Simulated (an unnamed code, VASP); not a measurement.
What r²SCAN cost for Ba2Pb

The system is a crystal of composition Ba2Pb. A relaxation of cell and atoms at the r²SCAN+rVV10 level (12 atoms, 4×4×2 k mesh) took 4.0 min in the unnamed code, on 4 threads of an Arm Neoverse V1.

Starting cell: 12 atoms, space group Pnma, edges of 8.692, 5.610 and 10.559 Å, angles of 90°, 42.91 Å³ per atom. Relaxation of cell and atoms, run with the unnamed code. Further output: fields on a grid. Settings: plane waves to 500 eV with PAW; a 4×4×2 k mesh; no spin polarisation. r²SCAN+rVV10 took 4.0 min on 4 threads of an Arm Neoverse V1. Result: relaxed volume 43.98 Å³/atom, gap 0.27 eV.

The cell is the same as at the start above. Single point with forces and stress, run with VASP 6.6.1. Settings: plane waves to 500 eV with PAW (Ba_sv, Pb_d); a 2×4×2 k mesh; no spin polarisation; PBEsol with 1 MPI rank on an AMD EPYC (Zen 5). Result: pressure 0.3 GPa, largest force 0.008 eV/Å.

The r²SCAN+rVV10 run was launched with:
    dft run input.yaml --threads 4 --pin off --max-ram 4608MiB --backend cpu --events-out ev --progress --plain --runs-dir out

Times are wall-clock times, each measured once on a host shared with other jobs, which makes it rough. The times of the unnamed code are those of a development build of December 2026. Gaps are read on the k mesh, which can miss the band edges. Results belong to these settings; their convergence is not shown here.
